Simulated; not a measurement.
# The cost of calculations on B6

B6 has 6 atoms, and is taken here as neutral and with spin multiplicity 3, which need not be its ground state. A run at the PBE0-D4/def2-TZVP level (186 basis functions) finished in 3.9 s, on 4 threads of an Arm Neoverse V1. Every run below took under ten seconds.

Neighbour distances: B–B 1.55 to 1.93 Å. Single points, computed with an electronic-structure code. Settings: def2-TZVP (186 functions); unrestricted; no search from other starts. Each run used 4 threads of an Arm Neoverse V1.

| Method | Energy (hartree) | Wall time | Notes |
| --- | --- | --- | --- |
| PBE-D4 | −148.60199 | 2.4 s | started from an earlier run |
| r²SCAN-D4 | −148.73821 | 5.5 s | started from an earlier run |
| PBE0-D4 | −148.61604 | 3.9 s |  |

No ratio to PBE-D4 is drawn for r²SCAN-D4 or PBE0-D4, because of different settings or a start from an earlier run. ⟨S²⟩ of the unrestricted determinant reaches 2.25, against 2.00 for a pure spin state.

The PBE0-D4 run was launched with `dft run in.yaml --threads 4 --pin off --events-out ev --progress --plain --max-ram 3916MiB`.

Each time is the wall time of a single run on a host shared with other jobs, which makes it rough. The program was a development build of December 2026, and later builds may differ in speed. Results belong to these settings; their convergence is not shown here.
